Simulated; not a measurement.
# Timings for CH7GaOSi: PBE, CCSD(T) and more

CH7GaOSi has 11 atoms, and is taken here as neutral and with spin multiplicity 1. A run at the CCSD(T)/def2-TZVPP level (250 basis functions) needed 97 s, on 8 threads of an Arm Neoverse V1. Every run below took under five minutes.

Neighbour distances include: Ga–Si 2.41 Å, Ga–O 1.79 Å, C–O 1.40 Å, Ga–H 1.56 Å. The geometry need not be a minimum. Single points, computed with an electronic-structure code. Each run used 8 threads of an Arm Neoverse V1.

| Method | Basis | Energy (hartree) | Correlation energy (hartree) | HOMO–LUMO gap (eV) | Wall time | Notes |
| --- | --- | --- | --- | --- | --- | --- |
| LDA | def2-TZVPP (250 functions) | −2326.80299 | – | – | 0.85 s |  |
| PBE-D4 | def2-TZVPP (250 functions) | −2331.36734 | – | – | 1.2 s |  |
| B97M-V | def2-TZVPP (250 functions) | −2331.48299 | – | – | 6.0 s |  |
| r²SCAN-D4 | def2-TZVPP (250 functions) | −2331.84692 | – | – | 2.7 s |  |
| HF | STO-3G (44 functions) | −2301.81867 | – | – | 0.15 s |  |
| B3LYP-D4 | def2-TZVPP (250 functions) | −2332.04112 | – | – | 1.7 s |  |
| PBE0-D4 | def2-TZVPP (250 functions) | −2331.44302 | – | 5.97 | 1.9 s |  |
| ωB97M-V | def2-TZVPP (250 functions) | −2331.75899 | – | – | 5.5 s |  |
| B2PLYP | def2-TZVPP (250 functions) | −2331.36934 | – | – | 3.2 s | 16 frozen orbitals |
| MP2 | def2-QZVPP (483 functions) | −2330.16584 | −1.06086 | – | 13 s | 16 frozen orbitals |
| RPA@PBE | def2-TZVPP (250 functions) | −2330.27411 | −1.29927 | – | 3.8 s | 16 frozen orbitals |
| CCSD(T) | def2-TZVPP (250 functions) | −2329.89328 | −0.84352 | – | 97 s | 16 frozen orbitals |

At the same numerical settings on the same kind of machine, B2PLYP/def2-TZVPP took about 2.5 times as long as PBE-D4/def2-TZVPP, RPA@PBE/def2-TZVPP about 3.0 times and CCSD(T)/def2-TZVPP about 77 times. No ratio to PBE-D4/def2-TZVPP is drawn for MP2/def2-QZVPP, since the runs differ in settings.

The CCSD(T)/def2-TZVPP run was launched with `dft run in.yaml --threads 8 --pin off --events-out ev --progress --plain --max-ram 19148MiB`.

Each time is the wall time of a single run on a shared host, where other jobs can slow it. The times of the program are those of a development build of December 2026. Unless noted, its times include a search for a lower state from other starts. Results belong to these settings; their convergence is not shown here.
